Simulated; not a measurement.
# How long does HSE06 take for ZnAl48O72?

The system is a supercell of composition ZnAl48O72. A run at the HSE06 level (121 atoms, 1×1×1 shifted k mesh) finished in 23 s, on one NVIDIA GB200 GPU and 8 threads of an Arm Neoverse V2.

Cell: 121 atoms, edges of 9.548, 9.548 and 13.014 Å, angles of 90°, 90° and 120°, 8.49 Å³ per atom. Single points with forces, populations and analysis of states, computed with an electronic-structure code. Settings: a 1×1×1 shifted k mesh; no spin polarisation; symmetry off.

| Method | Basis | Gap (eV) | Largest force (eV/Å) | Wall time | Hardware |
| --- | --- | --- | --- | --- | --- |
| LDA | PAW, 420 eV | 2.28 | 0.164 | 4.9 s | 1 × NVIDIA H100 + 4 threads, AMD EPYC 7R13 (Zen 3) |
| PBE | PAW, 420 eV | 2.32 | 0.166 | 4.5 s | 1 × NVIDIA H100 + 4 threads, AMD EPYC 7R13 (Zen 3) |
| r²SCAN | PAW, 500 eV | 2.77 | 0.252 | 4.2 s | 1 × NVIDIA GB200 + 8 threads, Arm Neoverse V2 |
| HSE06 | PAW, 420 eV | 3.40 | 0.382 | 23 s | 1 × NVIDIA GB200 + 8 threads, Arm Neoverse V2 |
| PBE0 | PAW, 420 eV | 4.16 | 0.387 | 42 s | 1 × NVIDIA H100 + 4 threads, AMD EPYC 7R13 (Zen 3) |

No ratio to PBE is drawn for r²SCAN, HSE06 or PBE0, because of different hardware or settings or a GPU on a shared host. The gap is 1.08 eV wider with HSE06 than with PBE.

The HSE06 run was launched with `dft run in.yaml --threads 8 --pin off --max-ram 118750MiB --runs-dir r --events-out ev --progress --plain --backend cuda --devices 0, --max-vram 170GiB`.

Each time is the wall time of a single run on a shared host, where other jobs can slow it. Other jobs may have used the GPU too. The times of the program are those of a development build of December 2026. Gaps lie between the cell's highest filled and lowest empty level on the k mesh. The 1×1×1 mesh is coarse, and a denser one would cost more. The results hold for the settings shown, and need not be converged.
